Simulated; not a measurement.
C2H4CuO6: results and run times by method

C2H4CuO6 has 13 atoms, and is taken here with a charge of +1 and with spin multiplicity 3, which need not be its ground state. A run at the PBE0-D4/def2-TZVP level (317 basis functions) took 20 s, on 4 threads of an AMD EPYC 9R45 (Zen 5).

Neighbour distances: Cu–O 2.05 to 2.19 Å, C–O 1.21 to 1.27 Å, C–C 1.73 Å, O–H 0.98 to 0.99 Å. Single points, run with an electronic-structure code. Settings: def2-TZVP (317 functions); unrestricted; no search from other starts. Hardware for each run: 4 threads of an AMD EPYC 9R45 (Zen 5).

Method   Energy (hartree)  Wall time  Notes
LDA      −2163.79672       3.8 s      started from an earlier run
PBE-D4   −2169.67123       7.0 s      started from an earlier run
PBE0-D4  −2169.62214       20 s

No ratio to PBE-D4 is drawn for PBE0-D4, since the runs differ in settings.

The PBE0-D4 run was launched with:
    dft run in.yaml --threads 4 --pin off --events-out ev --progress --plain --max-ram 6963MiB

Times are wall-clock times, each measured once on a shared host, where other jobs can slow it. The times of the program are those of a development build of December 2026. Results belong to these settings; their convergence is not shown here.
